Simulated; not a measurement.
# SnSiNCl: results and run times by method

SnSiNCl (SMILES N#[Si][Sn][Cl]) has 4 atoms, and is taken here as neutral and with spin multiplicity 1. A run at the r²SCAN-D4/def2-SVP level (76 basis functions) took 1.4 s, on 1 thread of an Intel Xeon 6975P-C (Granite Rapids). Every run below took under ten seconds.

Neighbour distances: Sn–Cl 2.39 Å, Sn–Si 2.65 Å, Si–N 1.57 Å. Single points, computed with an electronic-structure code. Each run used 1 thread of an Intel Xeon 6975P-C (Granite Rapids).
- r²SCAN-D4 (def2-SVP, 76 functions; no search from other starts; core potential): 1.4 s; energy −1018.41701 hartree, HOMO–LUMO gap 1.62 eV
- HF (STO-3G, 50 functions): 0.95 s; energy −6757.12258 hartree

No ratio is drawn from the two times, since the runs differ in settings.

The r²SCAN-D4/def2-SVP run was launched with `dft run input.yaml --threads 1 --pin off --max-ram 2610MiB --events-out events.jsonl --progress --plain --runs-dir runs`.

Times are wall-clock times, each measured once on a shared host, where other jobs can slow it. The times of the program are those of a development build of December 2026. Unless noted, its times include a search for a lower state from other starts. Results belong to these settings; their convergence is not shown here.
